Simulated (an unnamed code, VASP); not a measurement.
# How long does r²SCAN take for ZnSnN2?

The system is a crystal of composition ZnSnN2. A run at the r²SCAN level (8 atoms, 8×8×8 k mesh) finished in 15 min in VASP, with 1 MPI rank on an Intel Xeon.

Cell: 8 atoms, space group I4_1/amd, edges of 5.618 Å, angles of 134°, 134° and 67°, 11.27 Å³ per atom. Single points with forces and stress, computed with VASP 6.6.1. Settings: plane waves to 520 eV with PAW (N, Sn_d, Zn); an 8×8×8 k mesh; no spin polarisation. Each one ran with 1 MPI rank on an Intel Xeon.
- PBE: 5.2 min; no gap, pressure 7.0 GPa, largest force 0.087 eV/Å
- r²SCAN: 15 min; gap 0.49 eV, pressure 0.8 GPa, largest force 0.018 eV/Å

At the same numerical settings on the same kind of machine, r²SCAN took about 2.8 times as long as PBE. r²SCAN gives a gap of 0.49 eV where PBE gives none. The time of r²SCAN includes a first step with PBE, which took 4.1 min.

Starting cell: 8 atoms, space group I4_1/amd, edges of 5.595 Å, angles of 133.8°, 133.8° and 67.4°, 11.23 Å³ per atom. Relaxation of cell and atoms, computed with the unnamed code. Further output: fields on a grid. Settings: plane waves to 500 eV with PAW; an 8×8×8 k mesh; no spin polarisation; r²SCAN+rVV10. Result: relaxed volume 11.16 Å³/atom, gap 0.51 eV.

Each step of the r²SCAN run was launched with `mpirun -np 1 vasp_std > vasp.out`.

Times are wall-clock times, each measured once on a shared host, where other jobs can slow it. Gaps are read on the k mesh, which can miss the band edges. Results belong to these settings; their convergence is not shown here.
